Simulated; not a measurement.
# What PBE and CCSDT(Q) cost for MoH2O

MoH2O has 4 atoms, and is taken here with a charge of +1 and with spin multiplicity 6, which need not be its ground state. A run at the CCSDT(Q)/def2-SVP level (55 basis functions) finished in 1.7 min, on 1 thread of an Arm Neoverse V1. Every run below took under five minutes.

Neighbour distances: Mo–O 2.17 Å, O–H 0.96 Å. Single points, run with an electronic-structure code. Settings: unrestricted; core potential.

| Method | Basis | Energy (hartree) | Correlation energy (hartree) | Wall time | Hardware | Notes |
| --- | --- | --- | --- | --- | --- | --- |
| PBE | def2-SVP (55 functions) | −144.17155 | – | 1.9 s | 1 thread, Arm Neoverse V1 |  |
| B97M-V | def2-SVP (55 functions) | −144.22731 | – | 8.0 s | 1 thread, Arm Neoverse V1 |  |
| r²SCAN | def2-SVP (55 functions) | −144.24466 | – | 4.1 s | 1 thread, Arm Neoverse V1 |  |
| HF | def2-SVP (55 functions) | −143.31992 | – | 0.99 s | 1 thread, Arm Neoverse V1 |  |
| B3LYP | def2-SVP (55 functions) | −144.26021 | – | 2.7 s | 1 thread, Arm Neoverse V1 |  |
| PBE0 | def2-SVP (55 functions) | −144.15789 | – | 2.7 s | 1 thread, Arm Neoverse V1 |  |
| ωB97M-V | def2-SVP (55 functions) | −144.12706 | – | 16 s | 1 thread, Arm Neoverse V1 |  |
| B2PLYP | def2-SVP (55 functions) | −143.99177 | – | 3.5 s | 1 thread, Arm Neoverse V1 | 5 frozen orbitals |
| MP2 | def2-SVP (55 functions) | −143.56914 | −0.24922 | 1.1 s | 1 thread, Arm Neoverse V1 | 5 frozen orbitals |
| RPA@PBE | def2-SVP (55 functions) | −143.71379 | −0.41248 | 3.1 s | 1 thread, Arm Neoverse V1 | 5 frozen orbitals |
| CCSD(T) | def2-SVP (55 functions) | −143.58831 | −0.26839 | 8.5 s | 1 thread, Arm Neoverse V1 | 5 frozen orbitals |
| CCSD(T) | def2-TZVPP (115 functions) | −143.78617 | −0.35008 | 13 s | 1 × NVIDIA H100 + 2 threads, AMD EPYC 7R13 (Zen 3) | 5 frozen orbitals; also forces |
| CCSDT(Q) | def2-SVP (55 functions) | −143.58914 | −0.26921 | 1.7 min | 1 thread, Arm Neoverse V1 | 5 frozen orbitals |

No ratio to PBE/def2-SVP is drawn for the higher levels, because of different hardware or settings or searches for a lower state. CCSDT(Q)/def2-SVP lies 0.83 millihartree below CCSD(T)/def2-SVP.

The CCSDT(Q)/def2-SVP run was launched with `dft run in.yaml --threads 1 --pin off --events-out ev --progress --plain --max-ram 2393MiB`.

Times are wall-clock times, each measured once on a host shared with other jobs, which makes it rough. Other jobs may have used the GPU too. The times of the program are those of a development build of December 2026. Unless noted, its times include a search for a lower state from other starts. Results belong to these settings; their convergence is not shown here.
